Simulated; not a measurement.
# Si2N2H7F at 3 levels of theory: results, times and hardware

Si2N2H7F (SMILES N[SiH](F)N[SiH3]) has 12 atoms, and is taken here as neutral and with spin multiplicity 1. A run at the CCSD(T)/def2-SVP level (113 basis functions) finished in 6.0 s, on 2 threads of an Intel Xeon 6975P-C (Granite Rapids). Every run below took under ten seconds.

Neighbour distances: Si–F 1.63 Å, Si–N 1.72 to 1.75 Å, Si–H 1.48 to 1.49 Å, N–H 1.01 to 1.02 Å. Single points, run with an electronic-structure code. Hardware for each run: 2 threads of an Intel Xeon 6975P-C (Granite Rapids).

| Method | Basis | Energy (hartree) | Correlation energy (hartree) | Wall time | Notes |
| --- | --- | --- | --- | --- | --- |
| MP2 | def2-TZVPP (275 functions) | −791.49042 | −0.92329 | 5.1 s | 13 frozen orbitals |
| CCSD(T) | def2-SVP (113 functions) | −790.87204 | −0.78815 | 6.0 s | 13 frozen orbitals |

No ratio is drawn from the two times, since the runs differ in settings.

Another geometry was used too. Neighbour distances: Si–F 1.61 Å, Si–N 1.72 to 1.73 Å, Si–H 1.45 to 1.47 Å, N–H 1.01 Å. Single point, computed with an electronic-structure code. Settings: def2-SVP (113 functions); no search from other starts. r²SCAN-D4 took 1.1 s on 2 threads of an Intel Xeon 6975P-C (Granite Rapids). Result: energy −792.17573 hartree, HOMO–LUMO gap 6.75 eV.

The CCSD(T)/def2-SVP run was launched with `dft run input.yaml --threads 2 --pin off --max-ram 5220MiB --events-out events.jsonl --progress --plain --runs-dir runs`.

Each time is the wall time of a single run on a shared host, where other jobs can slow it. The program was a development build of December 2026, and later builds may differ in speed. Unless noted, its times include a search for a lower state from other starts. The results hold for the settings shown, and need not be converged.
